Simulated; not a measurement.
# The cost of calculations on ZnSiH3OCl

ZnSiH3OCl (SMILES [SiH3][O][Zn][Cl]) has 7 atoms, and is taken here as neutral and with spin multiplicity 3, which need not be its ground state. A run at the CCSD(T)/def2-SVP level (96 basis functions) needed 28 s, on 2 threads of an Intel Xeon 6975P-C (Granite Rapids). Every run below took under a minute.

Neighbour distances: Zn–Cl 2.33 Å, Zn–O 1.98 Å, Si–O 1.69 Å, Si–H 1.49 to 1.50 Å. Single points, run with an electronic-structure code. Settings: unrestricted. Each one ran with 2 threads of an Intel Xeon 6975P-C (Granite Rapids).

| Method | Basis | Energy (hartree) | Correlation energy (hartree) | Wall time | Notes |
| --- | --- | --- | --- | --- | --- |
| MP2 | def2-TZVPP (221 functions) | −2604.24441 | −1.32529 | 16 s | 16 frozen orbitals |
| CCSD(T) | def2-SVP (96 functions) | −2603.09737 | −0.78319 | 28 s | 16 frozen orbitals |

No cost ratio is given, since the runs differ in settings.

Another geometry was used too. Neighbour distances: Zn–Cl 2.09 Å, Zn–O 1.76 Å, Si–O 1.64 Å, Si–H 1.49 to 1.50 Å. Single point, run with an electronic-structure code. Settings: def2-TZVPD (207 functions); unrestricted. PBE0 took 41 s on 2 threads of an Intel Xeon 6975P-C (Granite Rapids). Result: energy −2605.48369 hartree.

Another geometry was used too. Neighbour distances: Zn–Cl 2.37 Å, Zn–O 2.07 Å, Si–O 1.56 Å, Si–H 1.48 to 1.49 Å. Single point, run with an electronic-structure code. Settings: def2-SVP (96 functions); unrestricted; no search from other starts. r²SCAN-D4 took 2.4 s on 2 threads of an Intel Xeon 6975P-C (Granite Rapids). Result: energy −2605.42430 hartree.

The CCSD(T)/def2-SVP run was launched with `dft run input.yaml --threads 2 --pin off --max-ram 5220MiB --events-out events.jsonl --progress --plain --runs-dir runs`.

Each time is the wall time of a single run on a host shared with other jobs, which makes it rough. The program was a development build of December 2026, and later builds may differ in speed. Unless noted, its times include a search for a lower state from other starts. Results belong to these settings; their convergence is not shown here.
